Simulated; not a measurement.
What PBE and r²SCAN cost for ZrO2

The system is a periodic cell of composition ZrO2. A run at the r²SCAN level (96 atoms, 1×1×1 shifted k mesh) took 2.2 min, on 7 threads of an Arm Neoverse V2. Every run below took under five minutes.

Cell: 96 atoms, space group P1, edges of 10.256, 10.423 and 10.590 Å, angles of 90°, 99.6° and 90°, 11.63 Å³ per atom. Single points with forces, populations and analysis of states, run with an electronic-structure code. Settings: a 1×1×1 shifted k mesh; no spin polarisation; symmetry off. Each run used 7 threads of an Arm Neoverse V2.

Method  Basis        Gap (eV)  Largest force (eV/Å)  Wall time
PBE     PAW, 420 eV  1.14      29.602                88 s
r²SCAN  PAW, 500 eV  1.39      30.314                2.2 min

No cost ratio is given, since the runs differ in settings. The forces show that the atoms are well away from equilibrium.

The r²SCAN run was launched with:
    dft run in.yaml --threads 7 --pin off --max-ram 13300MiB --runs-dir r --events-out ev --progress --plain

Each time is the wall time of a single run on a shared host, where other jobs can slow it. The program was a development build of December 2026, and later builds may differ in speed. Gaps are read on the k mesh, which can miss the band edges. Results belong to these settings; their convergence is not shown here.
